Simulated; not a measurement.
# B33N32: results and run times by method

The system is a supercell of composition B33N32 with a charge of +3 per cell. A run at the HSE06 level (65 atoms, 1×1×1 shifted k mesh) took 15 s, on one NVIDIA GB300 GPU and 8 threads of an Arm Neoverse V2. Every run below took under a minute.

Cell: 65 atoms, edges of 7.212 Å, angles of 90°, 5.77 Å³ per atom. Single points with forces, populations and analysis of states, computed with an electronic-structure code. Settings: a 1×1×1 shifted k mesh; no spin polarisation; symmetry off.

| Method | Basis | Gap (eV) | Largest force (eV/Å) | Wall time | Hardware |
| --- | --- | --- | --- | --- | --- |
| LDA | PAW, 420 eV | 2.62 | 0.218 | 8.4 s | 1 × NVIDIA H100 + 2 threads, AMD EPYC 7R13 (Zen 3) |
| PBE | PAW, 420 eV | 2.71 | 0.109 | 9.2 s | 1 × NVIDIA H100 + 2 threads, AMD EPYC 7R13 (Zen 3) |
| r²SCAN | PAW, 500 eV | 3.19 | 0.481 | 4.8 s | 1 × NVIDIA GB300 + 8 threads, Arm Neoverse V2 |
| HSE06 | PAW, 420 eV | 4.05 | 0.431 | 15 s | 1 × NVIDIA GB300 + 8 threads, Arm Neoverse V2 |
| PBE0 | PAW, 420 eV | 4.82 | 0.439 | 33 s | 1 × NVIDIA H100 + 2 threads, AMD EPYC 7R13 (Zen 3) |

No ratio to PBE is drawn for r²SCAN, HSE06 or PBE0, because of different hardware or settings or a GPU on a shared host. The gap is 1.34 eV wider with HSE06 than with PBE.

The HSE06 run was launched with `dft run in.yaml --threads 8 --pin off --max-ram 118750MiB --runs-dir r --events-out ev --progress --plain --backend cuda --devices 0,`.

Each time is the wall time of a single run on a shared host, where other jobs can slow it. Other jobs may have used the GPU too. The times of the program are those of a development build of December 2026. Gaps lie between the cell's highest filled and lowest empty level on the k mesh. The 1×1×1 mesh is coarse, and a denser one would cost more. Results belong to these settings; their convergence is not shown here.
